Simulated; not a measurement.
# Timings for InGe3O3: PBE and r²SCAN

The system is a crystal of composition InGe3O3. A run at the r²SCAN level (14 atoms, 8×8×2 k mesh) needed 48 s, on 1 thread of an Intel Xeon 6975P-C (Granite Rapids). Every run below took under a minute.

Cell: 14 atoms, space group P4/nmm, edges of 3.597, 3.597 and 19.187 Å, angles of 90°, 17.73 Å³ per atom. Single points with forces and stress, run with an electronic-structure code. Settings: no spin polarisation. Hardware for each run: 1 thread of an Intel Xeon 6975P-C (Granite Rapids).

| Method | Basis | k mesh | Gap (eV) | Pressure (GPa) | Largest force (eV/Å) | Wall time |
| --- | --- | --- | --- | --- | --- | --- |
| PBE | PAW, 420 eV | 6×6×1 | none | 0.1 | 0.366 | 9.1 s |
| r²SCAN | PAW, 500 eV | 8×8×2 | none | −3.7 | 0.552 | 48 s |

No cost ratio is given, since the runs differ in settings.

The r²SCAN run was launched with `dft run input.yaml --threads 1 --pin off --max-ram 2560MiB --backend cpu --events-out ev --progress --plain --runs-dir out`.

Each time is the wall time of a single run on a shared host, where other jobs can slow it. The program was a development build of December 2026, and later builds may differ in speed. The results hold for the settings shown, and need not be converged.
